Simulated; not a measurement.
# The cost of calculations on C6H4ClFO

C6H4ClFO (SMILES Fc1cocc1C=CCl) has 13 atoms, and is taken here as neutral and with spin multiplicity 1. A run at the r²SCAN-D4/def2-SVP level (150 basis functions) finished in 2.2 s, on 4 threads of an AMD EPYC 7R43 (Zen 3). Every run below took under ten seconds.

Neighbour distances include: C–Cl 1.71 Å, C–F 1.33 Å, C–O 1.34 Å, C–C 1.33 to 1.45 Å. Single points, run with an electronic-structure code. Hardware for each run: 4 threads of an AMD EPYC 7R43 (Zen 3).
- r²SCAN-D4 (def2-SVP, 150 functions; no search from other starts): 2.2 s; energy −865.56252 hartree
- HF (STO-3G, 53 functions): 0.34 s; energy −853.14188 hartree

No cost ratio is given, since the runs differ in settings.

The r²SCAN-D4/def2-SVP run was launched with `dft run input.yaml --threads 4 --pin off --max-ram 7830MiB --events-out events.jsonl --progress --plain --runs-dir runs`.

Each time is the wall time of a single run on a shared host, where other jobs can slow it. The program was a development build of December 2026, and later builds may differ in speed. Unless noted, its times include a search for a lower state from other starts. The results hold for the settings shown, and need not be converged.
